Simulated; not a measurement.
# CuAl48N48: results and run times by method

The system is a supercell of composition CuAl48N48. A run at the HSE06 level (97 atoms, 1×1×1 shifted k mesh) took 3.5 min, on 8 threads of an Intel Xeon 6975P-C (Granite Rapids). Every run below took under five minutes.

Cell: 97 atoms, edges of 10.842, 10.842 and 10.035 Å, angles of 90°, 90° and 120°, 10.53 Å³ per atom. Single points with forces, computed with an electronic-structure code. Settings: a 1×1×1 shifted k mesh; spin-polarised; total moment held. Each one ran with 8 threads of an Intel Xeon 6975P-C (Granite Rapids).
- r²SCAN (plane waves to 500 eV with PAW (an earlier set)): 22 s; gap 1.15 eV, largest force 0.153 eV/Å, net moment 1.00 μB
- HSE06 (plane waves to 420 eV with PAW (an earlier set)): 3.5 min; gap 1.62 eV, largest force 0.114 eV/Å, net moment 1.00 μB

No cost ratio is given, since the runs differ in settings.

The HSE06 run was launched with `dft run input.yaml --threads 8 --pin off --max-ram 19783MiB --backend cpu --events-out ev --progress --plain --runs-dir out`.

Times are wall-clock times, each measured once on a shared host, where other jobs can slow it. The times of the program are those of a development build of December 2026. With spin, its times can include a search for a lower state. Gaps lie between the cell's highest filled and lowest empty level on the k mesh. Results belong to these settings; their convergence is not shown here.
